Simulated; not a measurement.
# The cost of calculations on C4H6OSeSi

C4H6OSeSi (SMILES Oc1c[se]cc1[SiH3]) has 13 atoms, and is taken here as neutral and with spin multiplicity 1. A run at the CCSD(T)/def2-SVP level (150 basis functions) needed 1.7 min, on 2 threads of an Arm Neoverse V1.

Neighbour distances include: C–Se 1.86 Å, Si–C 1.87 Å, C–O 1.36 Å, C–C 1.37 to 1.44 Å. Single points, computed with an electronic-structure code. Hardware for each run: 2 threads of an Arm Neoverse V1.

| Method | Basis | Energy (hartree) | Correlation energy (hartree) | Wall time | Notes |
| --- | --- | --- | --- | --- | --- |
| MP2 | def2-TZVPP (329 functions) | −2919.94171 | −1.27191 | 28 s | 19 frozen orbitals |
| CCSD(T) | def2-SVP (150 functions) | −2919.13228 | −1.12660 | 1.7 min | 19 frozen orbitals |

No ratio is drawn from the two times, since the runs differ in settings.

Another geometry was used too. Neighbour distances include: C–Se 1.86 Å, Si–C 1.88 Å, C–O 1.36 Å, C–C 1.36 to 1.43 Å. Single point, run with an electronic-structure code. Settings: def2-SVP (150 functions); no search from other starts. r²SCAN-D4 took 5.4 s on 2 threads of an Arm Neoverse V1. Result: energy −2921.56755 hartree, HOMO–LUMO gap 4.13 eV.

The CCSD(T)/def2-SVP run was launched with `dft run input.yaml --threads 2 --pin off --max-ram 5220MiB --events-out events.jsonl --progress --plain --runs-dir runs`.

Each time is the wall time of a single run on a shared host, where other jobs can slow it. The program was a development build of December 2026, and later builds may differ in speed. Unless noted, its times include a search for a lower state from other starts. The results hold for the settings shown, and need not be converged.
